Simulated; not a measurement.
# Timings for AlGeSiH3: HF and r²SCAN

AlGeSiH3 has 6 atoms, and is taken here as neutral and with spin multiplicity 3, which need not be its ground state. A run at the r²SCAN-D4/def2-SVP level (83 basis functions) took 13 s, on 1 thread of an AMD EPYC (Zen 3). Every run below took under a minute.

Neighbour distances: Ge–Si 2.34 Å, Al–Ge 2.70 Å, Al–Si 2.58 Å, Al–H 1.58 to 1.59 Å. Single points, run with an electronic-structure code. Settings: unrestricted. Each one ran with 1 thread of an AMD EPYC (Zen 3).

| Method | Basis | Energy (hartree) | Wall time | Notes |
| --- | --- | --- | --- | --- |
| r²SCAN-D4 | def2-SVP (83 functions) | −2610.12148 | 13 s | no search from other starts |
| HF | STO-3G (39 functions) | −2577.92022 | 12 s |  |

No ratio is drawn from the two times, since the runs differ in settings. ⟨S²⟩ of the unrestricted determinant reaches 2.59, against 2.00 for a pure spin state. A busy host probably lengthened the run of HF/STO-3G.

The r²SCAN-D4/def2-SVP run was launched with `dft run input.yaml --threads 1 --pin off --max-ram 2610MiB --events-out events.jsonl --progress --plain --runs-dir runs`.

Times are wall-clock times, each measured once on a shared host, where other jobs can slow it. The times of the program are those of a development build of December 2026. Unless noted, its times include a search for a lower state from other starts. Results belong to these settings; their convergence is not shown here.
